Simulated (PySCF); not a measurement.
# Timings for C4H9F2S: PW91, PBE0 and more

C4H9F2S (SMILES C[S+](C)CC(F)F) has 16 atoms, and is taken here with a charge of +1 and with spin multiplicity 1. A TDDFT calculation at the PBE0/def2-SVPD level (225 basis functions) took 48 s in PySCF, on 1 thread of an Arm Neoverse V2.

Neighbour distances: C–S 1.81 to 1.83 Å, C–F 1.34 to 1.35 Å, C–C 1.53 Å, C–H 1.09 to 1.10 Å. TDDFT calculations with polarisability, run with PySCF 2.14.0 (with in-house routines). Settings: density fitting. Each one ran with 1 thread of an Arm Neoverse V2.

| Method | Basis | Lowest singlet excitation (eV) | HOMO–LUMO gap (eV) | Wall time | Notes |
| --- | --- | --- | --- | --- | --- |
| PW91 | pcSseg-0 (85 functions) | 6.35 | 6.27 | 13 s | 6 singlets and 5 triplets |
| PBE0 | def2-SVPD (225 functions) | 7.83 | 9.14 | 48 s | 6 singlets and 2 triplets |
| X3LYP | def2-SVPD (225 functions) | 7.95 | 9.10 | 33 s | 3 singlets; Tamm–Dancoff; continuum solvent, benzene |

No ratio to PW91/pcSseg-0 is drawn for PBE0/def2-SVPD or X3LYP/def2-SVPD, since the runs differ in settings.

Each time is the wall time of a single run on a host shared with other jobs, which makes it rough. The results hold for the settings shown, and need not be converged.
